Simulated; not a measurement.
# Timings for C6H5NOSi: r²SCAN, CCSD(T) and more

C6H5NOSi (SMILES N#CC1=CC(C=O)=C[SiH2]1) has 14 atoms, and is taken here as neutral and with spin multiplicity 1. A run at the CCSD(T)/def2-SVP level (155 basis functions) finished in 45 s, on 4 threads of an Arm Neoverse V2.

Neighbour distances include: Si–C 1.88 to 1.90 Å, C–O 1.22 Å, C–N 1.18 Å, C–C 1.37 to 1.49 Å. Single points, computed with an electronic-structure code. Each run used 4 threads of an Arm Neoverse V2.

| Method | Basis | Energy (hartree) | Correlation energy (hartree) | Wall time | Notes |
| --- | --- | --- | --- | --- | --- |
| MP2 | def2-TZVPP (360 functions) | −649.91066 | −1.45358 | 12 s | 13 frozen orbitals |
| CCSD(T) | def2-SVP (155 functions) | −649.23964 | −1.29390 | 45 s | 13 frozen orbitals |

No cost ratio is given, since the runs differ in settings.

Another geometry was used too. Neighbour distances include: Si–C 1.89 to 1.91 Å, C–O 1.20 Å, C–N 1.15 Å, C–C 1.35 to 1.47 Å. Single point, computed with an electronic-structure code. Settings: def2-SVP (155 functions); no search from other starts. r²SCAN-D4 took 2.1 s on 4 threads of an Arm Neoverse V2. Result: energy −650.46102 hartree.

The CCSD(T)/def2-SVP run was launched with `dft run input.yaml --threads 4 --pin off --max-ram 7830MiB --events-out events.jsonl --progress --plain --runs-dir runs`.

Times are wall-clock times, each measured once on a shared host, where other jobs can slow it. The program was a development build of December 2026, and later builds may differ in speed. Unless noted, its times include a search for a lower state from other starts. Results belong to these settings; their convergence is not shown here.
